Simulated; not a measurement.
# How long does r²SCAN take for C6H12O2?

C6H12O2 (SMILES OC1CCCOCC1) has 20 atoms, and is taken here as neutral and with spin multiplicity 1. A run at the r²SCAN-D4/def2-SVP level (172 basis functions) took 2.7 s, on 4 threads of an Arm Neoverse V1. Every run below took under ten seconds.

Neighbour distances: C–O 1.41 to 1.42 Å, C–C 1.53 to 1.54 Å, O–H 0.96 Å, C–H 1.09 to 1.10 Å. Single points, run with an electronic-structure code. Each run used 4 threads of an Arm Neoverse V1.

| Method | Basis | Energy (hartree) | Wall time | Notes |
| --- | --- | --- | --- | --- |
| r²SCAN-D4 | def2-SVP (172 functions) | −385.78555 | 2.7 s | no search from other starts |
| HF | STO-3G (52 functions) | −379.12884 | 0.28 s |  |

No cost ratio is given, since the runs differ in settings.

The r²SCAN-D4/def2-SVP run was launched with `dft run input.yaml --threads 4 --pin off --max-ram 8700MiB --events-out events.jsonl --progress --plain --runs-dir runs`.

Times are wall-clock times, each measured once on a shared host, where other jobs can slow it. The times of the program are those of a development build of December 2026. Unless noted, its times include a search for a lower state from other starts. The results hold for the settings shown, and need not be converged.
